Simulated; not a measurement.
Timings for SiBr: PBE, CCSD(T) and more

SiBr has 2 atoms, and is taken here with a charge of −1 and with spin multiplicity 1. A run at the CCSD(T)/aug-cc-pVDZ level (63 basis functions) needed 7.5 s, on 1 thread of an Arm Neoverse V1. Every run below took under a minute.

Neighbour distances: Si–Br 2.43 Å. Single points, run with an electronic-structure code. Settings: aug-cc-pVDZ (63 functions). Hardware for each run: 1 thread of an Arm Neoverse V1.

Method   Energy (hartree)  Correlation energy (hartree)  Wall time  Notes
PBE      −2863.10834       –                             14 s       unrestricted
r²SCAN   −2863.60029       –                             31 s       unrestricted; also forces
HF       −2861.34384       –                             3.3 s      unrestricted
B3LYP    −2863.68991       –                             14 s       unrestricted
HSE06    −2863.22155       –                             17 s       unrestricted
ωB97X-V  −2863.34928       –                             19 s       unrestricted
B2PLYP   −2863.08366       –                             9.0 s      19 frozen orbitals; unrestricted
MP2      −2861.52436       −0.22270                      3.4 s      14 frozen orbitals
RPA@PBE  −2861.66431       −0.34223                      19 s       19 frozen orbitals; unrestricted
CCSD(T)  −2861.54646       −0.24480                      7.5 s      19 frozen orbitals; also forces

No ratio to PBE is drawn for the higher levels, because of different settings or searches for a lower state. The highest filled level lies above zero in at least one run, where the extra charge is then held only by the finite basis. ⟨S²⟩ of the unrestricted determinant reaches 1.04, against 0.00 for a pure spin state.

The CCSD(T) run was launched with:
    dft run in.yaml --threads 1 --pin off --events-out ev --progress --plain --max-ram 2393MiB

Each time is the wall time of a single run on a host shared with other jobs, which makes it rough. The program was a development build of December 2026, and later builds may differ in speed. Unless noted, its times include a search for a lower state from other starts. Results belong to these settings; their convergence is not shown here.
